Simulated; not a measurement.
# C5HF3O at 4 levels of theory: results, times and hardware

C5HF3O (SMILES O=CC#CC(F)=C(F)F) has 10 atoms, and is taken here as neutral and with spin multiplicity 1. A run at the CCSD(T)/def2-SVP level (131 basis functions) took 36 s, on 4 threads of an Arm Neoverse V1. Every run below took under a minute.

Neighbour distances: C–F 1.30 to 1.34 Å, C–O 1.21 Å, C–C 1.22 to 1.44 Å, C–H 1.12 Å. Single points, computed with an electronic-structure code. Hardware for each run: 4 threads of an Arm Neoverse V1.
- PBE0 (def2-SVPD, 200 functions; also forces): 5.4 s; energy −564.77663 hartree, HOMO–LUMO gap 5.01 eV, dipole 2.03 D
- MP2 (def2-TZVPP, 293 functions; 9 frozen orbitals): 9.0 s; energy −564.91584 hartree, correlation energy −1.71413 hartree
- CCSD(T) (def2-SVP, 131 functions; 9 frozen orbitals): 36 s; energy −563.93700 hartree, correlation energy −1.41947 hartree

No ratio to PBE0/def2-SVPD is drawn for MP2/def2-TZVPP or CCSD(T)/def2-SVP, since the runs differ in settings.

Another geometry was used too. Neighbour distances: C–F 1.32 to 1.35 Å, C–O 1.20 Å, C–C 1.21 to 1.43 Å, C–H 1.11 Å. Single point, run with an electronic-structure code. Settings: def2-SVP (131 functions); no search from other starts. r²SCAN-D4 took 1.9 s on 4 threads of an Arm Neoverse V1. Result: energy −565.05333 hartree.

The CCSD(T)/def2-SVP run was launched with `dft run input.yaml --threads 4 --pin off --max-ram 7830MiB --events-out events.jsonl --progress --plain --runs-dir runs`.

Each time is the wall time of a single run on a shared host, where other jobs can slow it. The times of the program are those of a development build of December 2026. Unless noted, its times include a search for a lower state from other starts. The results hold for the settings shown, and need not be converged.
